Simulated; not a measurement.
The cost of calculations on CH3ClSi3

CH3ClSi3 (SMILES Cl[Si]1=[Si]2C[SiH]12) has 8 atoms, and is taken here as neutral and with spin multiplicity 1. A run at the CCSD(T)/def2-SVP level (101 basis functions) finished in 5.1 s, on 2 threads of an Arm Neoverse V1.

Neighbour distances include: Si–Cl 2.06 Å, Si–Si 2.21 to 2.66 Å, Si–C 1.87 to 1.96 Å, Si–H 1.50 Å. Single points, computed with an electronic-structure code. Hardware for each run: 2 threads of an Arm Neoverse V1.

Method   Basis                       Energy (hartree)  Correlation energy (hartree)  Wall time  Notes
MP2      def2-TZVPP (241 functions)  −1366.60874       −0.69741                      8.1 s      21 frozen orbitals
CCSD(T)  def2-SVP (101 functions)    −1366.02614       −0.62278                      5.1 s      21 frozen orbitals

No cost ratio is given, since the runs differ in settings.

The CCSD(T)/def2-SVP run was launched with:
    dft run input.yaml --threads 2 --pin off --max-ram 4350MiB --events-out events.jsonl --progress --plain --runs-dir runs

Times are wall-clock times, each measured once on a host shared with other jobs, which makes it rough. The times of the program are those of a development build of December 2026. Unless noted, its times include a search for a lower state from other starts. Results belong to these settings; their convergence is not shown here.
